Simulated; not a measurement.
What PBEsol and HSE06 cost for Ca32S31Cl

The system is a supercell of composition Ca32S31Cl. A run at the HSE06 level (64 atoms, 1×1×1 shifted k mesh) took 41 s, on one NVIDIA GB200 GPU and 8 threads of an Arm Neoverse V2. Every run below took under a minute.

Cell: 64 atoms, edges of 11.266 Å, angles of 90°, 22.34 Å³ per atom. Single point with forces, populations and analysis of states, run with an electronic-structure code. Settings: plane waves to 420 eV with PAW; a 1×1×1 shifted k mesh; spin-polarised; symmetry off. HSE06 took 41 s on one NVIDIA GB200 GPU and 8 threads of an Arm Neoverse V2. Result: largest force 0.007 eV/Å.

At one k point in this cell, the results of HSE06 may be off.

Starting cell: 64 atoms, edges of 11.266 Å, angles of 90°, 22.34 Å³ per atom. Its atoms' positions may differ from those above. Relaxation of the atoms, computed with an electronic-structure code. Further output: populations. Settings: plane waves to 420 eV with PAW; a 1×1×1 shifted k mesh; spin-polarised; symmetry off. PBEsol took 4.5 s on one NVIDIA GB200 GPU and 8 threads of an Arm Neoverse V2. Result: gap 0.02 eV, net moment 0.88 μB.

The HSE06 run was launched with:
    dft run in.yaml --threads 8 --pin off --max-ram 118750MiB --runs-dir r --events-out ev --progress --plain --backend cuda --devices 0, --max-vram 170GiB

Each time is the wall time of a single run on a host shared with other jobs, which makes it rough. Other jobs may have used the GPU too. The program was a development build of December 2026, and later builds may differ in speed. With spin, its times can include a search for a lower state. Gaps lie between the cell's highest filled and lowest empty level on the k mesh. Results belong to these settings; their convergence is not shown here.
